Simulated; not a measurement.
# C7H14: results and run times by method

C7H14 (SMILES CC(C)=CC(C)C) has 21 atoms, and is taken here as neutral and with spin multiplicity 3, which need not be its ground state. A run at the ωB97X/def2-TZVPP level (413 basis functions) needed 15 s, on one NVIDIA H100 GPU and 2 threads of an AMD EPYC 7R13 (Zen 3). Every run below took under a minute.

Neighbour distances: C–C 1.33 to 1.53 Å, C–H 1.09 to 1.10 Å. Single point with forces, computed with an electronic-structure code. Settings: def2-TZVPP (413 functions); unrestricted. ωB97X took 15 s on one NVIDIA H100 GPU and 2 threads of an AMD EPYC 7R13 (Zen 3). Result: energy −275.03430 hartree, dipole 0.20 D.

A busy host probably lengthened the run of ωB97X.

Another geometry was used too. Neighbour distances: C–C 1.34 to 1.68 Å, C–H 1.04 to 1.28 Å. The geometry need not be a minimum. Single point, run with an electronic-structure code. Settings: 6-31++G** (210 functions); unrestricted. PBEsol-D4 took 18 s on 2 threads of an AMD EPYC 7R13 (Zen 3). Result: energy −273.32300 hartree.

The ωB97X/def2-TZVPP run was launched with `dft run in.yaml --threads 2 --pin off --events-out ev --progress --plain --max-ram 32768MiB --backend cuda --devices 0, --max-vram 18GiB`.

Times are wall-clock times, each measured once on a shared host, where other jobs can slow it. Other jobs may have used the GPU too. The times of the program are those of a development build of December 2026. Unless noted, its times include a search for a lower state from other starts. The results hold for the settings shown, and need not be converged.
